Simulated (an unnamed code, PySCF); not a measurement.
# The cost of calculations on C5H11

C5H11 (SMILES CC[C+](C)C) has 16 atoms, and is taken here with a charge of +1 and with spin multiplicity 1.

Neighbour distances: C–C 1.46 to 1.51 Å, C–H 1.10 to 1.11 Å. Single points, run with PySCF 2.14.0 (with in-house routines). Settings: def2-TZVP (221 functions); density fitting. Hardware for each run: 1 thread of an Arm Neoverse V1.

| Method | Energy (hartree) | HOMO–LUMO gap (eV) | Wall time |
| --- | --- | --- | --- |
| BLYP-D3(BJ) | −196.83895 | 4.29 | 26 s |
| PBE-D3(BJ) | −196.66069 | 4.25 | 26 s |
| r²SCAN-D3(BJ) | −196.80996 | 4.80 | 41 s |
| HF | −195.54904 | 14.37 | 4.0 s |
| B3LYP-D3(BJ) | −196.96345 | 6.20 | 14 s |
| HSE06 | −196.70146 | 5.86 | 30 s |
| PBE0-D3(BJ) | −196.69482 | 6.64 | 13 s |

On like hardware and at like settings, PBE0-D3(BJ) took about 0.49 times as long as PBE-D3(BJ). A ratio under one can come from fewer iterations or a quieter host. No ratio to PBE-D3(BJ) is drawn for r²SCAN-D3(BJ), since the runs differ in settings.

Another geometry was used too. Neighbour distances: C–C 1.46 to 1.56 Å, C–H 1.10 to 1.11 Å. Single points, run with the unnamed code. Hardware for each run: 2 threads of an Arm Neoverse V1.

| Method | Basis | Energy (hartree) | Correlation energy (hartree) | HOMO–LUMO gap (eV) | Notes |
| --- | --- | --- | --- | --- | --- |
| PBE0 | def2-SVPD (188 functions) | −196.48434 | – | 6.74 | also forces |
| MP2 | def2-TZVPP (309 functions) | −196.39217 | −0.83810 | – | 5 frozen orbitals |
| CCSD(T) | def2-SVP (125 functions) | −196.12307 | −0.78403 | – | 5 frozen orbitals |

No ratio to PBE0/def2-SVPD is drawn for MP2/def2-TZVPP or CCSD(T)/def2-SVP, since the runs differ in settings.

Another geometry was used too. Neighbour distances: C–C 1.47 to 1.57 Å, C–H 1.04 to 1.13 Å. The geometry need not be a minimum. Single point, computed with the unnamed code. Settings: 6-31++G** (156 functions), RPA@HF (5 frozen orbitals). Result: energy −196.34755 hartree, correlation energy −0.86138 hartree.

The CCSD(T)/def2-SVP run was launched with `dft run input.yaml --threads 2 --pin off --max-ram 4350MiB --events-out events.jsonl --progress --plain --runs-dir runs`.

Each time is the wall time of a single run on a host shared with other jobs, which makes it rough. The results hold for the settings shown, and need not be converged.
